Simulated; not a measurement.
# What PBE and CCSD(T) cost for Li7Sn

Li7Sn has 8 atoms, and is taken here as neutral and with spin multiplicity 2. A run at the CCSD(T)/def2-TZVP level (148 basis functions) took 2.3 min, on 4 threads of an Intel Xeon Platinum 8488C (Sapphire Rapids), building on an earlier run. Every run below took under five minutes.

Neighbour distances: Li–Sn 2.59 to 2.71 Å, Li–Li 2.78 to 3.19 Å. Single points, computed with an electronic-structure code. Settings: def2-TZVP (148 functions); unrestricted; no search from other starts; core potential; started from an earlier run. Hardware for each run: 4 threads of an Intel Xeon Platinum 8488C (Sapphire Rapids).
- PBE-D4 (also forces): 4.1 s; energy −266.84967 hartree, dipole 1.20 D
- r²SCAN-D4: 15 s; energy −267.05313 hartree
- LC-ωPBE: 25 s; energy −266.91679 hartree
- PBE0-D4: 9.5 s; energy −266.88567 hartree
- r²SCAN0-D4: 22 s; energy −267.02208 hartree
- CCSD(T) (4 frozen orbitals): 2.3 min; energy −266.22367 hartree, correlation energy −0.67606 hartree

No ratio to PBE-D4 is drawn for the higher levels, since the runs differ in settings. ⟨S²⟩ of the unrestricted determinant reaches 1.37, against 0.75 for a pure spin state. The T1 diagnostic reaches 0.054, so coupled cluster is less dependable here than usual.

The CCSD(T) run was launched with `dft run in.yaml --threads 4 --pin off --events-out ev --progress --plain --max-ram 3916MiB`.

Each time is the wall time of a single run on a shared host, where other jobs can slow it. The program was a development build of December 2026, and later builds may differ in speed. Results belong to these settings; their convergence is not shown here.
